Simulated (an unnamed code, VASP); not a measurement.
Zn13S11: results and run times by method

The system is a supercell of composition Zn13S11 with a charge of −2 per cell. A run at the HSE06 level (24 atoms, 1×1×1 shifted k mesh) needed 27 min in VASP, with 1 MPI rank on an AMD EPYC 7R13 (Zen 3).

Cell: 24 atoms, edges of 7.575, 7.575 and 11.362 Å, angles of 60°, 19.21 Å³ per atom. Single point with forces and stress, computed with VASP 6.6.1. Settings: plane waves to 400 eV with PAW (S, Zn); a 1×1×1 shifted k mesh; no spin polarisation; symmetry off. HSE06 (PRECFOCK = Fast) took 27 min with 1 MPI rank on an AMD EPYC 7R13 (Zen 3). Result: largest force 0.175 eV/Å.

The time of HSE06 includes a first step with PBE, which took 3.0 min.

The cell is the same as above. Single point with forces, populations and analysis of states, computed with the unnamed code. Settings: plane waves to 500 eV with PAW; a 1×1×1 shifted k mesh; no spin polarisation; symmetry off. r²SCAN result: gap 1.90 eV, largest force 0.170 eV/Å.

Each step of the HSE06 run was launched with:
    mpirun -np 1 vasp_std > vasp.out

Times are wall-clock times, each measured once on a shared host, where other jobs can slow it. The unnamed code was a development build of December 2026. Gaps lie between the cell's highest filled and lowest empty level on the k mesh. The 1×1×1 mesh is coarse, and a denser one would cost more. Results belong to these settings; their convergence is not shown here.
